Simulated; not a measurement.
# The cost of calculations on CH5FNOV

CH5FNOV has 10 atoms, and is taken here with a charge of +1 and with spin multiplicity 2. A run at the B3LYP5/def2-TZVP level (199 basis functions) finished in 14 s, on 4 threads of an Intel Xeon Platinum 8581C (Emerald Rapids).

Neighbour distances include: V–F 1.74 Å, V–O 1.77 Å, V–N 1.60 Å, V–C 2.01 Å. Single points, computed with an electronic-structure code. Settings: unrestricted. Each run used 4 threads of an Intel Xeon Platinum 8581C (Emerald Rapids).
- wPBEh (cc-pVDZ, 124 functions): 8.0 s; energy −1214.22995 hartree
- B3LYP5 (def2-TZVP, 199 functions; also forces): 14 s; energy −1214.57856 hartree

No ratio is drawn from the two times, since the runs differ in settings.

The B3LYP5/def2-TZVP run was launched with `dft run in.yaml --threads 4 --pin off --events-out ev --progress --plain --max-ram 10444MiB`.

Each time is the wall time of a single run on a shared host, where other jobs can slow it. The program was a development build of December 2026, and later builds may differ in speed. Unless noted, its times include a search for a lower state from other starts. Results belong to these settings; their convergence is not shown here.
